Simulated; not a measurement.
GaSiN2H7O: results and run times by method

GaSiN2H7O (SMILES N[SiH](N)[O][GaH2]) has 12 atoms, and is taken here as neutral and with spin multiplicity 3, which need not be its ground state. A run at the PBE0/def2-SVPD level (181 basis functions) took 37 s, on 2 threads of an Arm Neoverse V2.

Neighbour distances include: Ga–O 1.78 Å, Si–O 1.66 Å, Si–N 1.72 to 1.73 Å, Ga–H 1.56 to 1.57 Å. Single point, run with an electronic-structure code. Settings: def2-SVPD (181 functions); unrestricted. PBE0 took 37 s on 2 threads of an Arm Neoverse V2. Result: energy −2402.17931 hartree.

Another geometry was used too. Neighbour distances include: Ga–O 1.72 Å, Si–O 1.65 Å, Si–N 1.72 Å, Ga–H 1.55 Å. Single point, computed with an electronic-structure code. Settings: def2-SVP (127 functions); unrestricted; no search from other starts. r²SCAN-D4 took 8.1 s on 2 threads of an Arm Neoverse V2. Result: energy −2402.62200 hartree.

The PBE0/def2-SVPD run was launched with:
    dft run input.yaml --threads 2 --pin off --max-ram 6090MiB --events-out events.jsonl --progress --plain --runs-dir runs

Each time is the wall time of a single run on a shared host, where other jobs can slow it. The program was a development build of December 2026, and later builds may differ in speed. Unless noted, its times include a search for a lower state from other starts. The results hold for the settings shown, and need not be converged.
